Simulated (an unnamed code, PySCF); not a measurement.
Cl2: results and run times by method

Cl2 has 2 atoms, and is taken here with a charge of +1 and with spin multiplicity 2.

Neighbour distances: Cl–Cl 1.92 Å. Single points, computed with the unnamed code. Settings: def2-TZVPP (84 functions); unrestricted. Hardware for each run: 1 thread of an Arm Neoverse V2.

Method   Energy (hartree)  Correlation energy (hartree)  Wall time  Notes
BLYP     −919.98858        –                             1.4 s
PBE      −919.61312        –                             1.3 s
r²SCAN   −919.91463        –                             3.6 s
HF       −918.58247        –                             1.5 s
B3LYP    −920.00517        –                             1.2 s
PBE0-D4  −919.67421        –                             1.2 s
ωB97M-V  −919.92787        –                             4.2 s
B2PLYP   −919.71626        –                             1.7 s      10 frozen orbitals
MP2      −918.94456        −0.36208                      1.3 s      10 frozen orbitals
RPA@PBE  −919.17190        −0.61741                      1.9 s      10 frozen orbitals
CCSD(T)  −918.99705        −0.41457                      3.3 s      10 frozen orbitals

No ratio to PBE is drawn for the higher levels, because of different settings or searches for a lower state. MP2 gives 87 % of the correlation energy of CCSD(T).

Another geometry was used too. Neighbour distances: Cl–Cl 1.98 Å. Single points, run with the unnamed code. Settings: unrestricted.

Method  Basis                      Energy (hartree)  Correlation energy (hartree)  Wall time  Hardware                          Notes
PBE-D4  def2-TZVPP (84 functions)  −919.61221        –                             1.2 s      2 threads, AMD EPYC 7R13 (Zen 3)
CCSDT   6-31G* (38 functions)      −918.79501        −0.29831                      4.5 s      1 thread, Arm Neoverse V1         10 frozen orbitals

No ratio is drawn from the two times, since the runs differ in hardware and settings. The T1 diagnostic reaches 0.057, so coupled cluster is less dependable here than usual.

Another geometry was used too. Neighbour distances: Cl–Cl 2.03 Å. Single points, computed with PySCF 2.14.0 (with in-house routines). Settings: unrestricted.

Method      Basis                        Energy (hartree)  Correlation energy (hartree)  Notes
PBE-D3(BJ)  ma-def2-TZVP (82 functions)  −919.60968        –                             density fitting
HF          aug-cc-pVTZ (100 functions)  −918.58707        –                             density fitting
HSE06       ma-def2-TZVP (82 functions)  −919.70271        –                             density fitting
MP2         aug-cc-pVTZ (100 functions)  −918.96052        −0.37332                      10 frozen orbitals
CCSD(T)     aug-cc-pVTZ (100 functions)  −919.01276        −0.42556                      10 frozen orbitals

No ratio to PBE-D3(BJ)/ma-def2-TZVP is drawn for HSE06/ma-def2-TZVP, MP2/aug-cc-pVTZ or CCSD(T)/aug-cc-pVTZ, because of different hardware or settings or a very short run. MP2/aug-cc-pVTZ gives 88 % of the correlation energy of CCSD(T)/aug-cc-pVTZ.

The CCSDT/6-31G* run was launched with:
    dft run molecule.yaml --threads 1 --pin off --max-ram 3480MiB --events-out events.jsonl --progress --plain --runs-dir runs

Each time is the wall time of a single run on a shared host, where other jobs can slow it. The times of the unnamed code are those of a development build of December 2026. Unless noted, its times include a search for a lower state from other starts. The results hold for the settings shown, and need not be converged.
